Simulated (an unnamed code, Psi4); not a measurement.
# How long does MP2 take for S2O?

S2O has 3 atoms, and is taken here with a charge of −1 and with spin multiplicity 2. A run at the MP2/6-311++G(2d,2p) level (97 basis functions) finished in 15 s in Psi4, on 1 thread of an AMD EPYC 9R45 (Zen 5).

Neighbour distances: S–S 1.90 Å, S–O 1.47 Å. Single point, run with the unnamed code. Settings: def2-TZVPD (132 functions); unrestricted; no search from other starts; PBE0. Result: energy −871.36311 hartree.

Another geometry was used too. Neighbour distances: S–S 1.91 Å, S–O 1.45 Å. Single point with forces, run with Psi4 1.11. Settings: 6-311++G(2d,2p) (97 functions); unrestricted. MP2 (no frozen orbitals) took 15 s on 1 thread of an AMD EPYC 9R45 (Zen 5). Result: energy −870.76393 hartree, correlation energy −0.79012 hartree.

The MP2/6-311++G(2d,2p) run was launched with `python os2.py`.

Times are wall-clock times, each measured once on a host shared with other jobs, which makes it rough. The unnamed code was a development build of December 2026. Results belong to these settings; their convergence is not shown here.
